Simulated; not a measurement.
# C5H5BFN at 3 levels of theory: results, times and hardware

C5H5BFN (SMILES Bc1ccnc(F)c1) has 13 atoms, and is taken here as neutral and with spin multiplicity 1. A run at the CCSD(T)/def2-SVP level (137 basis functions) took 16 s, on 2 threads of an Intel Xeon 6975P-C (Granite Rapids).

Neighbour distances include: C–F 1.33 Å, C–N 1.31 to 1.34 Å, C–C 1.39 to 1.41 Å, B–C 1.55 Å. Single points, computed with an electronic-structure code. Hardware for each run: 2 threads of an Intel Xeon 6975P-C (Granite Rapids).
- MP2 (def2-TZVPP, 318 functions; 8 frozen orbitals): 9.0 s; energy −372.25980 hartree, correlation energy −1.31359 hartree
- CCSD(T) (def2-SVP, 137 functions; 8 frozen orbitals): 16 s; energy −371.66654 hartree, correlation energy −1.14530 hartree

No ratio is drawn from the two times, since the runs differ in settings.

Another geometry was used too. Neighbour distances include: C–F 1.34 Å, C–N 1.31 to 1.32 Å, C–C 1.38 to 1.40 Å, B–C 1.55 Å. Single point, computed with an electronic-structure code. Settings: def2-SVP (137 functions); no search from other starts. r²SCAN-D4 took 1.8 s on 2 threads of an Intel Xeon 6975P-C (Granite Rapids). Result: energy −372.47837 hartree, HOMO–LUMO gap 3.53 eV.

The CCSD(T)/def2-SVP run was launched with `dft run input.yaml --threads 2 --pin off --max-ram 5220MiB --events-out events.jsonl --progress --plain --runs-dir runs`.

Times are wall-clock times, each measured once on a shared host, where other jobs can slow it. The times of the program are those of a development build of December 2026. Unless noted, its times include a search for a lower state from other starts. Results belong to these settings; their convergence is not shown here.
